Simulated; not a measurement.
# The cost of calculations on C2H3AlN

C2H3AlN (SMILES [CH]1[C]2=[NH+][AlH-]12) has 7 atoms, and is taken here as neutral and with spin multiplicity 2. A run at the r²SCAN-D4/def2-SVP level (75 basis functions) needed 3.3 s, on 1 thread of an Arm Neoverse V2. Every run below took under ten seconds.

Neighbour distances include: Al–N 1.88 Å, Al–C 2.09 to 2.17 Å, C–N 1.34 Å, C–C 1.29 Å. Single points, run with an electronic-structure code. Settings: unrestricted. Each run used 1 thread of an Arm Neoverse V2.
- r²SCAN-D4 (def2-SVP, 75 functions; no search from other starts): 3.3 s; energy −374.81219 hartree
- HF (STO-3G, 27 functions): 0.18 s; energy −369.14455 hartree

No ratio is drawn from the two times, since the runs differ in settings. ⟨S²⟩ of the unrestricted determinant reaches 1.11, against 0.75 for a pure spin state.

The r²SCAN-D4/def2-SVP run was launched with `dft run input.yaml --threads 1 --pin off --max-ram 2610MiB --events-out events.jsonl --progress --plain --runs-dir runs`.

Each time is the wall time of a single run on a shared host, where other jobs can slow it. The program was a development build of December 2026, and later builds may differ in speed. Unless noted, its times include a search for a lower state from other starts. The results hold for the settings shown, and need not be converged.
